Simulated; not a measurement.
# C3H3FLiNa: results and run times by method

C3H3FLiNa has 9 atoms, and is taken here as neutral and with spin multiplicity 1. A run at the r²SCAN-D4/def2-SVP level (95 basis functions) needed 1.5 s, on 2 threads of an Arm Neoverse V2. Every run below took under ten seconds.

Neighbour distances include: Na–F 1.91 Å, Na–C 2.32 to 2.92 Å, Na–Li 2.91 Å, C–C 1.25 to 1.36 Å. Single points, computed with an electronic-structure code. Each one ran with 2 threads of an Arm Neoverse V2.
- r²SCAN-D4 (def2-SVP, 95 functions; no search from other starts): 1.5 s; energy −385.45732 hartree
- HF (STO-3G, 37 functions): 0.22 s; energy −379.20260 hartree

No ratio is drawn from the two times, since the runs differ in settings.

The r²SCAN-D4/def2-SVP run was launched with `dft run input.yaml --threads 2 --pin off --max-ram 4350MiB --events-out events.jsonl --progress --plain --runs-dir runs`.

Times are wall-clock times, each measured once on a shared host, where other jobs can slow it. The times of the program are those of a development build of December 2026. Unless noted, its times include a search for a lower state from other starts. Results belong to these settings; their convergence is not shown here.
